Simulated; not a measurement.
# CHBFSi at 6 levels of theory: results, times and hardware

CHBFSi (SMILES FC1=B[SiH-]1) has 5 atoms, and is taken here with a charge of −1 and with spin multiplicity 1. A run at the CCSD(T)/def2-TZVPPD level (179 basis functions) needed 34 s, on 2 threads of an Intel Xeon Platinum 8259CL (Cascade Lake). Every run below took under a minute.

Neighbour distances include: Si–C 1.86 Å, B–Si 2.17 Å, C–F 1.35 Å, B–C 1.43 Å. Single points, run with an electronic-structure code. Settings: def2-TZVPPD (179 functions). Each one ran with 2 threads of an Intel Xeon Platinum 8259CL (Cascade Lake).

| Method | Energy (hartree) | Correlation energy (hartree) | HOMO–LUMO gap (eV) | Wall time | Notes |
| --- | --- | --- | --- | --- | --- |
| PBE-D4 | −452.53049 | – | – | 2.6 s |  |
| r²SCAN-D4 | −452.74116 | – | – | 3.8 s |  |
| B3LYP-D4 | −452.87923 | – | – | 3.5 s |  |
| PBE0-D4 | −452.55010 | – | 3.30 | 2.5 s |  |
| ωB97M-V | −452.78139 | – | – | 7.0 s |  |
| CCSD(T) | −452.09645 | −0.68119 | – | 34 s | 8 frozen orbitals |

On like hardware and at like settings, r²SCAN-D4 took about 1.5 times as long as PBE-D4, ωB97M-V about 2.7 times and CCSD(T) about 13 times.

The CCSD(T) run was launched with `dft run in.yaml --threads 2 --pin off --events-out ev --progress --plain --max-ram 4352MiB`.

Times are wall-clock times, each measured once on a shared host, where other jobs can slow it. The program was a development build of December 2026, and later builds may differ in speed. Unless noted, its times include a search for a lower state from other starts. The results hold for the settings shown, and need not be converged.
